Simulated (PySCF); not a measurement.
# TbCl2: results and run times by method

TbCl2 has 3 atoms, and is taken here with a charge of +2 and with spin multiplicity 1. A run at the M06-L level (66 basis functions) took 3.5 s in PySCF, on 2 threads of an Intel Xeon Platinum 8488C (Sapphire Rapids), building on an earlier run. Every run below took under ten seconds.

Neighbour distances: Tb–Cl 2.26 Å. Single points with forces, run with PySCF 2.14.0. Settings: Tb lcecp-2-SVP with ECP53, Cl def2-SVP (66 functions); density fitting; 7 f electrons in the core, outside the multiplicity; started from an earlier run. Hardware for each run: 2 threads of an Intel Xeon Platinum 8488C (Sapphire Rapids).
- M06-L: 3.5 s; energy −962.81484 hartree, HOMO–LUMO gap 3.80 eV
- TPSS: 7.0 s; energy −962.84975 hartree, HOMO–LUMO gap 3.36 eV

No cost ratio is given, because of a start from an earlier run.

The M06-L run was launched with `OMP_NUM_THREADS=2 python run.py`.

Times are wall-clock times, each measured once on a host shared with other jobs, which makes it rough. Results belong to these settings; their convergence is not shown here.
